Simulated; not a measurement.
# AlSi2NH at 3 levels of theory: results, times and hardware

AlSi2NH has 5 atoms, and is taken here with a charge of −1 and with spin multiplicity 1. A run at the CCSD(T)/def2-SVPD level (100 basis functions) needed 11 s, on 1 thread of an Intel Xeon at 2.7 GHz. Every run below took under a minute.

Neighbour distances include: Si–Si 2.25 Å, Al–Si 2.58 Å, Si–N 1.87 to 2.18 Å, Al–N 1.91 Å. Single points, computed with an electronic-structure code. Each run used 1 thread of an Intel Xeon at 2.7 GHz.
- PBE0 (def2-TZVPD, 175 functions; also forces): 8.4 s; energy −876.41503 hartree, HOMO–LUMO gap 3.08 eV
- MP2 (def2-TZVPPD, 198 functions; 16 frozen orbitals): 13 s; energy −875.34299 hartree, correlation energy −0.51494 hartree
- CCSD(T) (def2-SVPD, 100 functions; 16 frozen orbitals): 11 s; energy −874.98053 hartree, correlation energy −0.49477 hartree

No ratio to PBE0/def2-TZVPD is drawn for MP2/def2-TZVPPD or CCSD(T)/def2-SVPD, since the runs differ in settings.

The CCSD(T)/def2-SVPD run was launched with `dft run input.yaml --threads 1 --pin off --max-ram 2610MiB --events-out events.jsonl --progress --plain --runs-dir runs`.

Times are wall-clock times, each measured once on a host shared with other jobs, which makes it rough. The program was a development build of December 2026, and later builds may differ in speed. Unless noted, its times include a search for a lower state from other starts. Results belong to these settings; their convergence is not shown here.
